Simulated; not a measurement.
# The cost of calculations on Zr3

Zr3 has 3 atoms, and is taken here as neutral and with spin multiplicity 1. A run at the RPA@PBE/def2-TZVP level (120 basis functions) finished in 23 s, on 2 threads of an Intel Xeon Platinum 8259CL (Cascade Lake), building on an earlier run. Every run below took under five minutes.

Neighbour distances: Zr–Zr 2.66 Å. Single points, computed with an electronic-structure code. Settings: def2-TZVP (120 functions); core potential; started from an earlier run. Each run used 2 threads of an Intel Xeon Platinum 8259CL (Cascade Lake).

| Method | Energy (hartree) | Correlation energy (hartree) | HOMO–LUMO gap (eV) | Wall time | Notes |
| --- | --- | --- | --- | --- | --- |
| PBE-D4 | −140.97880 | – | 0.25 | 4.8 s | no search from other starts |
| B97M-V | −140.91850 | – | 0.49 | 17 s | no search from other starts |
| r²SCAN-D4 | −140.95681 | – | 0.53 | 8.5 s | no search from other starts |
| HF | −139.20648 | – | 4.52 | 16 s | no search from other starts |
| BHLYP-D4 | −140.56889 | – | 2.78 | 16 s | no search from other starts |
| PBE0-D4 | −140.85410 | – | 1.75 | 17 s | also forces |
| ωB97X-V | −140.70675 | – | 4.84 | 65 s | no search from other starts |
| PBE-QIDH | −140.66034 | – | – | 15 s | no frozen orbitals; no search from other starts |
| MP2 | −140.26173 | −1.05524 | – | 18 s | no frozen orbitals; no search from other starts |
| RPA@PBE | −140.58495 | −1.44270 | – | 23 s | no frozen orbitals; no search from other starts |

No ratio to PBE-D4 is drawn for the higher levels, because of different settings or a start from an earlier run.

The RPA@PBE run was launched with `dft run in.yaml --threads 2 --pin off --events-out ev --progress --plain --max-ram 4352MiB`.

Times are wall-clock times, each measured once on a host shared with other jobs, which makes it rough. The program was a development build of December 2026, and later builds may differ in speed. Unless noted, its times include a search for a lower state from other starts. Results belong to these settings; their convergence is not shown here.
